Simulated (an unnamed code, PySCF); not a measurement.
# C5H6ClNSi at 4 levels of theory: results, times and hardware

C5H6ClNSi (SMILES [SiH3]c1ccc(Cl)cn1) has 14 atoms, and is taken here as neutral and with spin multiplicity 1. A run at the CCSD(T)/def2-SVP level (150 basis functions) took 34 s in the unnamed code, on 4 threads of an Arm Neoverse V1.

Neighbour distances include: C–Cl 1.74 Å, Si–C 1.89 Å, C–N 1.33 to 1.35 Å, C–C 1.39 to 1.40 Å. Single points, run with the unnamed code. Each one ran with 4 threads of an Arm Neoverse V1.

| Method | Basis | Energy (hartree) | Correlation energy (hartree) | Wall time | Notes |
| --- | --- | --- | --- | --- | --- |
| MP2 | def2-TZVPP (354 functions) | −997.10331 | −1.29149 | 12 s | 16 frozen orbitals |
| CCSD(T) | def2-SVP (150 functions) | −996.41816 | −1.14010 | 34 s | 16 frozen orbitals |

No ratio is drawn from the two times, since the runs differ in settings.

Another geometry was used too. Neighbour distances include: C–Cl 1.73 Å, Si–C 1.89 Å, C–N 1.32 to 1.33 Å, C–C 1.38 to 1.39 Å. NMR calculation with field gradients, computed with PySCF 2.14.0 (with in-house routines). Settings: pcSseg-1 (180 functions); density fitting; PBE0 on 1 thread of an Arm Neoverse V1. Result: mean C shielding 38.8 ppm, mean H shielding 25.36 ppm, HOMO–LUMO gap 6.20 eV.

Neighbour distances include: C–Cl 1.73 Å, Si–C 1.89 Å, C–N 1.32 to 1.33 Å, C–C 1.38 to 1.39 Å. Single point, computed with the unnamed code. Settings: def2-SVP (150 functions); no search from other starts. r²SCAN-D4 took 2.5 s on 4 threads of an Arm Neoverse V1. Result: energy −997.95691 hartree.

The CCSD(T)/def2-SVP run was launched with `dft run input.yaml --threads 4 --pin off --max-ram 7830MiB --events-out events.jsonl --progress --plain --runs-dir runs`.

Times are wall-clock times, each measured once on a host shared with other jobs, which makes it rough. The unnamed code was a development build of December 2026, and later builds may differ in speed. Unless noted, its times include a search for a lower state from other starts. Results belong to these settings; their convergence is not shown here.
